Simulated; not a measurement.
# How long does r²SCAN take for LaPd2Ga3?

The system is a crystal of composition LaPd2Ga3. A relaxation of cell and atoms at the r²SCAN level (6 atoms, 9×9×8 k mesh) needed 29 s, on 8 threads of an Arm Neoverse V2.

Starting cell: 6 atoms, space group P6/mmm, edges of 5.462, 5.462 and 4.290 Å, angles of 90°, 90° and 120°, 18.48 Å³ per atom. Relaxations of cell and atoms, computed with an electronic-structure code. Settings: a 9×9×8 k mesh; no spin polarisation.

| Method | Basis | Relaxed volume (Å³/atom) | Gap (eV) | Wall time | Hardware | Notes |
| --- | --- | --- | --- | --- | --- | --- |
| PBE | PAW, 420 eV | 18.79 | none | 11 s | 8 threads, Intel Xeon Platinum 8488C (Sapphire Rapids) | also fields on a grid |
| PBEsol | PAW, 420 eV | 17.91 | none | 18 s | 8 threads, Intel Xeon Platinum 8488C (Sapphire Rapids) | also fields on a grid |
| r²SCAN | PAW, 500 eV | 18.33 | none | 29 s | 8 threads, Arm Neoverse V2 |  |

No ratio to PBE is drawn for r²SCAN, since the runs differ in hardware and settings.

The r²SCAN run was launched with `dft run input.yaml --threads 8 --pin off --max-ram 14336MiB --backend cpu --events-out ev --progress --plain --runs-dir out`.

Times are wall-clock times, each measured once on a host shared with other jobs, which makes it rough. The program was a development build of December 2026, and later builds may differ in speed. The results hold for the settings shown, and need not be converged.
